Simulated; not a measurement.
# The cost of calculations on Al5Sb4H16

Al5Sb4H16 has 25 atoms, and is taken here as neutral and with spin multiplicity 2. A run at the PBE0-D4/def2-TZVP level (481 basis functions) needed 8.5 s, on one NVIDIA H100 GPU and 2 threads of an AMD EPYC 7R13 (Zen 3). Every run below took under ten seconds.

Neighbour distances: Al–Sb 2.69 to 2.73 Å, Sb–H 1.70 to 1.71 Å, Al–H 1.60 Å. Single points, computed with an electronic-structure code. Settings: def2-TZVP (481 functions); unrestricted; no search from other starts; density fitting; core potential. Each one ran with one NVIDIA H100 GPU and 2 threads of an AMD EPYC 7R13 (Zen 3).

| Method | Energy (hartree) | Wall time | Notes |
| --- | --- | --- | --- |
| PBE-D4 | −2182.13363 | 9.0 s | started from an earlier run |
| BHLYP-D4 | −2182.60889 | 8.6 s | started from an earlier run |
| PBE0-D4 | −2182.30772 | 8.5 s |  |

No ratio to PBE-D4 is drawn for BHLYP-D4 or PBE0-D4, because of different settings or a start from an earlier run.

The PBE0-D4 run was launched with `dft run in.yaml --threads 2 --pin off --events-out ev --progress --plain --max-ram 31744MiB --backend cuda --devices 0, --max-vram 18GiB`.

Each time is the wall time of a single run on a host shared with other jobs, which makes it rough. Other jobs may have used the GPU too. The program was a development build of December 2026, and later builds may differ in speed. Results belong to these settings; their convergence is not shown here.
